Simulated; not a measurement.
# Timings for IrAsS: PBEsol and r²SCAN

The system is a crystal of composition IrAsS. A relaxation of cell and atoms at the r²SCAN+rVV10 level (6 atoms, 8×8×8 k mesh) finished in 2.2 min, on 2 threads of an Arm Neoverse V1. Every run below took under five minutes.

Starting cell: 6 atoms, space group R-3m, edges of 8.228 Å, angles of 27.7°, 17.65 Å³ per atom. Relaxation of cell and atoms, computed with an electronic-structure code. Settings: plane waves to 500 eV with PAW; an 8×8×8 k mesh; no spin polarisation. r²SCAN+rVV10 took 2.2 min on 2 threads of an Arm Neoverse V1. Result: relaxed volume 17.95 Å³/atom, no gap.

Starting cell: 6 atoms, space group P1, edges of 8.182, 8.209 and 8.191 Å, angles of 27.6°, 27.4° and 27.2°, 17.13 Å³ per atom. Relaxation of cell and atoms, run with an electronic-structure code. Settings: plane waves to 420 eV with PAW; a 6×6×6 k mesh; no spin polarisation. PBEsol took 2.7 min on 2 threads of an Arm Neoverse V1. Result: relaxed volume 17.65 Å³/atom, no gap.

The r²SCAN+rVV10 run was launched with `dft run input.yaml --threads 2 --pin off --max-ram 2211MiB --backend cpu --events-out ev --progress --plain --runs-dir out`.

Times are wall-clock times, each measured once on a shared host, where other jobs can slow it. The program was a development build of December 2026, and later builds may differ in speed. The results hold for the settings shown, and need not be converged.
